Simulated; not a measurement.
The cost of calculations on MgIn31O47

The system is a supercell of composition MgIn31O47. A run at the HSE06 level (79 atoms, 1×1×1 k mesh) took 18 s, on one NVIDIA H100 GPU and 4 threads of an AMD EPYC 7R13 (Zen 3). Every run below took under a minute.

Cell: 79 atoms, edges of 10.289 Å, angles of 90°, 13.79 Å³ per atom. Single points with forces, computed with an electronic-structure code. Settings: spin-polarised; total moment held. Each run used one NVIDIA H100 GPU and 4 threads of an AMD EPYC 7R13 (Zen 3).

Method  Basis                         k mesh         Gap (eV)  Largest force (eV/Å)  Net moment (μB)  Wall time
PBE     PAW (an earlier set), 420 eV  1×1×1 shifted  0.04      0.086                 1.00             2.6 s
r²SCAN  PAW (an earlier set), 500 eV  1×1×1          0.05      0.199                 1.00             4.4 s
HSE06   PAW (an earlier set), 420 eV  1×1×1          0.26      0.349                 1.00             18 s

No ratio to PBE is drawn for r²SCAN or HSE06, since the runs differ in settings. At one k point in this cell, the results of HSE06 may be off.

Each time is the wall time of a single run on a shared host, where other jobs can slow it. Other jobs may have used the GPU too. The times of the program are those of a development build of December 2026. With spin, its times can include a search for a lower state. Gaps lie between the cell's highest filled and lowest empty level on the k mesh. The results hold for the settings shown, and need not be converged.
